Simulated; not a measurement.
# How long does CCSD(T) take for CH7BNP?

CH7BNP (SMILES NCBP) has 11 atoms, and is taken here as neutral and with spin multiplicity 1. A run at the CCSD(T)/def2-SVP level (95 basis functions) needed 7.5 s, on 2 threads of an Arm Neoverse N1. Every run below took under a minute.

Neighbour distances include: B–P 1.88 Å, C–N 1.45 Å, B–C 1.56 Å, P–H 1.41 Å. Single points, run with an electronic-structure code. Each one ran with 2 threads of an Arm Neoverse N1.

| Method | Basis | Energy (hartree) | Correlation energy (hartree) | HOMO–LUMO gap (eV) | Dipole (D) | Wall time | Notes |
| --- | --- | --- | --- | --- | --- | --- | --- |
| LDA | def2-TZVPP (233 functions) | −460.90318 | – | 3.28 | – | 2.8 s |  |
| revPBE-D4 | def2-TZVPP (233 functions) | −463.23088 | – | 3.39 | – | 4.8 s |  |
| B97M-V | def2-TZVPP (233 functions) | −463.22540 | – | 4.08 | – | 23 s |  |
| r²SCAN-D4 | def2-TZVPP (233 functions) | −463.20762 | – | 3.94 | 1.30 | 12 s | also forces |
| BHLYP-D4 | def2-TZVPP (233 functions) | −463.24252 | – | 7.95 | – | 6.5 s |  |
| HSE06-D4 | def2-TZVPP (233 functions) | −463.01845 | – | 4.93 | – | 7.0 s |  |
| PBE0-D4 | def2-TZVPP (233 functions) | −463.03359 | – | 5.72 | – | 6.5 s |  |
| B2PLYP | def2-TZVPP (233 functions) | −463.07010 | – | – | – | 13 s | 8 frozen orbitals |
| MP2 | def2-TZVPP (233 functions) | −462.50137 | −0.64886 | – | – | 7.0 s | 8 frozen orbitals |
| RPA@PBE | def2-TZVPP (233 functions) | −462.93220 | −1.12579 | – | – | 13 s | 8 frozen orbitals |
| CCSD(T) | def2-SVP (95 functions) | −462.19301 | −0.59519 | – | – | 7.5 s | 8 frozen orbitals |

On like hardware and at like settings, B2PLYP/def2-TZVPP took about 4.5 times as long as LDA/def2-TZVPP, MP2/def2-TZVPP about 2.5 times and RPA@PBE/def2-TZVPP about 4.5 times. No ratio to LDA/def2-TZVPP is drawn for r²SCAN-D4/def2-TZVPP or CCSD(T)/def2-SVP, since the runs differ in settings.

The CCSD(T)/def2-SVP run was launched with `dft run in.yaml --threads 2 --pin off --events-out ev --progress --plain --max-ram 4352MiB`.

Times are wall-clock times, each measured once on a shared host, where other jobs can slow it. The program was a development build of December 2026, and later builds may differ in speed. Unless noted, its times include a search for a lower state from other starts. Results belong to these settings; their convergence is not shown here.
